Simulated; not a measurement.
# Timings for AlSi3H2: HF and r²SCAN

AlSi3H2 has 6 atoms, and is taken here as neutral and with spin multiplicity 2. A run at the r²SCAN-D4/def2-SVP level (82 basis functions) needed 3.6 s, on 1 thread of an Intel Xeon 6975P-C (Granite Rapids).

Neighbour distances: Si–Si 2.28 Å, Al–Si 2.42 to 2.70 Å, Si–H 1.50 Å, Al–H 1.65 Å. Single points, computed with an electronic-structure code. Settings: unrestricted. Each one ran with 1 thread of an Intel Xeon 6975P-C (Granite Rapids).

| Method | Basis | Energy (hartree) | Wall time | Notes |
| --- | --- | --- | --- | --- |
| r²SCAN-D4 | def2-SVP (82 functions) | −1111.55767 | 3.6 s | no search from other starts |
| HF | STO-3G (38 functions) | −1096.77848 | 1.6 s |  |

No cost ratio is given, since the runs differ in settings. ⟨S²⟩ of the unrestricted determinant reaches 1.61, against 0.75 for a pure spin state.

The r²SCAN-D4/def2-SVP run was launched with `dft run input.yaml --threads 1 --pin off --max-ram 2610MiB --events-out events.jsonl --progress --plain --runs-dir runs`.

Each time is the wall time of a single run on a host shared with other jobs, which makes it rough. The program was a development build of December 2026, and later builds may differ in speed. Unless noted, its times include a search for a lower state from other starts. The results hold for the settings shown, and need not be converged.
